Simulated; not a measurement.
# The cost of calculations on C7H7FO

C7H7FO (SMILES C#CC(C(=C)F)=C(C)O) has 16 atoms, and is taken here as neutral and with spin multiplicity 1. A run at the CCSD(T)/def2-SVP level (161 basis functions) finished in 2.5 min, on 2 threads of an Arm Neoverse V1. Every run below took under five minutes.

Neighbour distances include: C–F 1.34 Å, C–O 1.33 Å, C–C 1.22 to 1.49 Å, O–H 0.97 Å. Single points, computed with an electronic-structure code. Hardware for each run: 2 threads of an Arm Neoverse V1.
- MP2 (def2-TZVPP, 377 functions; 9 frozen orbitals): 32 s; energy −445.11717 hartree, correlation energy −1.59180 hartree
- CCSD(T) (def2-SVP, 161 functions; 9 frozen orbitals): 2.5 min; energy −444.39618 hartree, correlation energy −1.38576 hartree

No cost ratio is given, since the runs differ in settings.

Another geometry was used too. Neighbour distances include: C–F 1.37 Å, C–O 1.34 Å, C–C 1.20 to 1.50 Å, O–H 0.97 Å. Single point, computed with an electronic-structure code. Settings: def2-SVP (161 functions); no search from other starts. r²SCAN-D4 took 5.4 s on 2 threads of an Arm Neoverse V1. Result: energy −445.35054 hartree, HOMO–LUMO gap 3.79 eV.

The CCSD(T)/def2-SVP run was launched with `dft run input.yaml --threads 2 --pin off --max-ram 5220MiB --events-out events.jsonl --progress --plain --runs-dir runs`.

Times are wall-clock times, each measured once on a shared host, where other jobs can slow it. The times of the program are those of a development build of December 2026. Unless noted, its times include a search for a lower state from other starts. Results belong to these settings; their convergence is not shown here.
